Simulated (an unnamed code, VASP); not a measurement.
How long does r²SCAN take for Cu3TlI4?

The system is a crystal of composition Cu3TlI4. A relaxation of cell and atoms at the r²SCAN+rVV10 level (8 atoms, 4×4×6 k mesh) took 2.8 min in the unnamed code, on 4 threads of an Arm Neoverse V1.

Starting cell: 8 atoms, space group Cmmm, edges of 7.234, 7.234 and 4.137 Å, angles of 90°, 90° and 107.3°, 25.83 Å³ per atom. Relaxation of cell and atoms, run with the unnamed code. Settings: plane waves to 500 eV with PAW; a 4×4×6 k mesh; no spin polarisation. r²SCAN+rVV10 took 2.8 min on 4 threads of an Arm Neoverse V1. Result: relaxed volume 26.83 Å³/atom, no gap.

The cell is the same as at the start above. Single point with forces, stress and fields on a grid, run with VASP 6.6.1. Settings: plane waves to 600 eV with PAW (Cu, I, Tl_d); a 4×4×4 k mesh; no spin polarisation; PBEsol. Result: no gap, pressure 0.1 GPa, largest force 0.008 eV/Å.

The r²SCAN+rVV10 run was launched with:
    dft run input.yaml --threads 4 --pin off --max-ram 4608MiB --backend cpu --events-out ev --progress --plain --runs-dir out

Times are wall-clock times, each measured once on a shared host, where other jobs can slow it. The times of the unnamed code are those of a development build of December 2026. Results belong to these settings; their convergence is not shown here.
